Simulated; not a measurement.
# BSi2SbH6: results and run times by method

BSi2SbH6 has 10 atoms, and is taken here as neutral and with spin multiplicity 1. A run at the r²SCAN-D4/def2-SVP level (106 basis functions) took 1.5 s, on 2 threads of an Intel Xeon 6975P-C (Granite Rapids).

Neighbour distances include: B–Sb 2.07 Å, Si–Si 2.30 Å, B–Si 1.96 Å, Si–H 1.49 to 1.50 Å. No bond of normal length joins BSi2SbH4, H and H, which come within 0.79 Å. Single points, run with an electronic-structure code. Each run used 2 threads of an Intel Xeon 6975P-C (Granite Rapids).
- r²SCAN-D4 (def2-SVP, 106 functions; no search from other starts; core potential): 1.5 s; energy −847.33933 hartree, HOMO–LUMO gap 0.62 eV
- HF (STO-3G, 56 functions): 0.66 s; energy −6850.25220 hartree

No ratio is drawn from the two times, since the runs differ in settings.

The r²SCAN-D4/def2-SVP run was launched with `dft run input.yaml --threads 2 --pin off --max-ram 4350MiB --events-out events.jsonl --progress --plain --runs-dir runs`.

Times are wall-clock times, each measured once on a host shared with other jobs, which makes it rough. The times of the program are those of a development build of December 2026. Unless noted, its times include a search for a lower state from other starts. The results hold for the settings shown, and need not be converged.
